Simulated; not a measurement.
# Timings for CH6AlMgN: r²SCAN and PBE0

CH6AlMgN has 10 atoms, and is taken here as neutral and with spin multiplicity 3, which need not be its ground state. A run at the PBE0/def2-TZVPD level (206 basis functions) finished in 24 s, on 2 threads of an Arm Neoverse V1. Every run below took under a minute.

Neighbour distances include: Mg–Al 2.83 Å, Al–N 1.76 Å, Al–C 1.95 Å, Mg–N 1.95 Å. Single point, computed with an electronic-structure code. Settings: def2-TZVPD (206 functions); unrestricted. PBE0 took 24 s on 2 threads of an Arm Neoverse V1. Result: energy −538.56139 hartree.

Another geometry was used too. Neighbour distances include: Mg–Al 2.83 Å, Al–N 1.75 Å, Al–C 1.99 Å, Mg–N 1.95 Å. Single point, computed with an electronic-structure code. Settings: def2-SVP (94 functions); unrestricted; no search from other starts. r²SCAN-D4 took 5.7 s on 2 threads of an Arm Neoverse V1. Result: energy −538.51540 hartree.

The PBE0/def2-TZVPD run was launched with `dft run input.yaml --threads 2 --pin off --max-ram 4350MiB --events-out events.jsonl --progress --plain --runs-dir runs`.

Times are wall-clock times, each measured once on a host shared with other jobs, which makes it rough. The program was a development build of December 2026, and later builds may differ in speed. Unless noted, its times include a search for a lower state from other starts. Results belong to these settings; their convergence is not shown here.
